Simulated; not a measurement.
GeSiH4O: results and run times by method

GeSiH4O (SMILES O=[SiH][GeH3]) has 7 atoms, and is taken here as neutral and with spin multiplicity 1. A run at the CCSD(T)/def2-TZVPP level (177 basis functions) took 66 s, on 2 threads of an Arm Neoverse V1.

Neighbour distances: Ge–Si 2.39 Å, Si–O 1.52 Å, Ge–H 1.53 to 1.54 Å, Si–H 1.50 Å. Single points, computed with an electronic-structure code. Settings: def2-TZVPP (177 functions). Each run used 2 threads of an Arm Neoverse V1.

Method     Energy (hartree)  Correlation energy (hartree)  HOMO–LUMO gap (eV)  Wall time  Notes
PBE-D4     −2443.61818       –                             –                   1.9 s
r²SCAN-D4  −2444.08812       –                             –                   5.0 s
B3LYP-D4   −2444.24054       –                             –                   3.5 s
PBE0-D4    −2443.69394       –                             5.41                3.1 s
ωB97M-V    −2443.99002       –                             –                   12 s
CCSD(T)    −2442.18569       −0.66504                      –                   66 s       15 frozen orbitals

At the same numerical settings on the same kind of machine, r²SCAN-D4 took about 2.7 times as long as PBE-D4, ωB97M-V about 6.2 times and CCSD(T) about 36 times.

The CCSD(T) run was launched with:
    dft run in.yaml --threads 2 --pin off --events-out ev --progress --plain --max-ram 4352MiB

Each time is the wall time of a single run on a host shared with other jobs, which makes it rough. The times of the program are those of a development build of December 2026. Unless noted, its times include a search for a lower state from other starts. The results hold for the settings shown, and need not be converged.
